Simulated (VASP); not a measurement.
# Timings for NaBa7H16: PBE and r²SCAN

The system is a supercell of composition NaBa7H16. A run at the r²SCAN level (24 atoms, 3×3×3 k mesh) needed 13 min in VASP, with 4 MPI ranks on an Intel Xeon Platinum 8559C (Emerald Rapids).

Cell: 24 atoms, edges of 8.895, 10.387 and 7.969 Å, angles of 56.1°, 75.8° and 48.1°, 18.54 Å³ per atom. Single points with forces, stress and populations, run with VASP 6.6.1. Settings: a 3×3×3 k mesh; spin-polarised.
- PBE (plane waves to 400 eV with PAW (Ba_sv, H, Na_pv)): 11 min with 1 MPI rank on an Intel Xeon; no gap, pressure −0.8 GPa, largest force 0.030 eV/Å, net moment 0.34 μB
- r²SCAN (plane waves to 440 eV with PAW (Ba_sv, H, Na_pv); also field gradients): 13 min with 4 MPI ranks on an Intel Xeon Platinum 8559C (Emerald Rapids); no gap, pressure −0.7 GPa, largest force 0.089 eV/Å, net moment 0.62 μB

No cost ratio is given, since the runs differ in hardware and settings. The time of r²SCAN includes a first step with PBE, which took 4.1 min.

Each step of the r²SCAN run was launched with `mpirun -np 4 vasp_std > vasp.out`.

Times are wall-clock times, each measured once on a shared host, where other jobs can slow it. The results hold for the settings shown, and need not be converged.
